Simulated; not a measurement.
# Timings for AlSiNH3: HF and r²SCAN

AlSiNH3 (SMILES N[Si][AlH+]) has 6 atoms, and is taken here with a charge of +1 and with spin multiplicity 1. A run at the r²SCAN-D4/def2-SVP level (65 basis functions) finished in 3.3 s, on 1 thread of an AMD EPYC (Zen 3). Every run below took under ten seconds.

Neighbour distances: Al–Si 2.45 Å, Si–N 1.70 Å, Al–H 1.57 Å, N–H 1.01 to 1.02 Å. Single points, run with an electronic-structure code. Hardware for each run: 1 thread of an AMD EPYC (Zen 3).
- r²SCAN-D4 (def2-SVP, 65 functions; no search from other starts): 3.3 s; energy −587.86965 hartree, HOMO–LUMO gap 1.54 eV
- HF (STO-3G, 26 functions): 0.59 s; energy −579.92698 hartree

No ratio is drawn from the two times, since the runs differ in settings.

The r²SCAN-D4/def2-SVP run was launched with `dft run input.yaml --threads 1 --pin off --max-ram 2610MiB --events-out events.jsonl --progress --plain --runs-dir runs`.

Each time is the wall time of a single run on a shared host, where other jobs can slow it. The program was a development build of December 2026, and later builds may differ in speed. Unless noted, its times include a search for a lower state from other starts. The results hold for the settings shown, and need not be converged.
